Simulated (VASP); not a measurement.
The cost of calculations on NiAuCu

The system is a crystal of composition NiAuCu. A run at the r²SCAN level (3 atoms, 11×11×4 k mesh) took 8.3 min in VASP, with 1 MPI rank on an Intel Xeon.

Cell: 3 atoms, space group P3m1, edges of 2.746, 2.746 and 6.341 Å, angles of 90°, 90° and 120°, 13.80 Å³ per atom. Single points with forces, stress and populations, run with VASP 6.6.1. Settings: an 11×11×4 k mesh; spin-polarised.

Method  Basis                     Gap (eV)  Pressure (GPa)  Largest force (eV/Å)  Wall time  Hardware                      Notes
LDA     PAW (Au, Cu, Ni), 600 eV  none      −12.0           0.053                 2.5 min    1 MPI rank, AMD EPYC (Zen 5)
PBE     PAW (Au, Cu, Ni), 600 eV  none      1.2             0.043                 3.4 min    1 MPI rank, AMD EPYC (Zen 5)
r²SCAN  PAW (Au, Cu, Ni), 660 eV  none      −3.9            0.048                 8.3 min    1 MPI rank, Intel Xeon        also fields on a grid

No ratio to PBE is drawn for r²SCAN, since the runs differ in hardware and settings. The time of r²SCAN includes a first step with PBE, which took 2.4 min.

Each step of the r²SCAN run was launched with:
    mpirun -np 1 vasp_std > vasp.out

Each time is the wall time of a single run on a shared host, where other jobs can slow it. The results hold for the settings shown, and need not be converged.
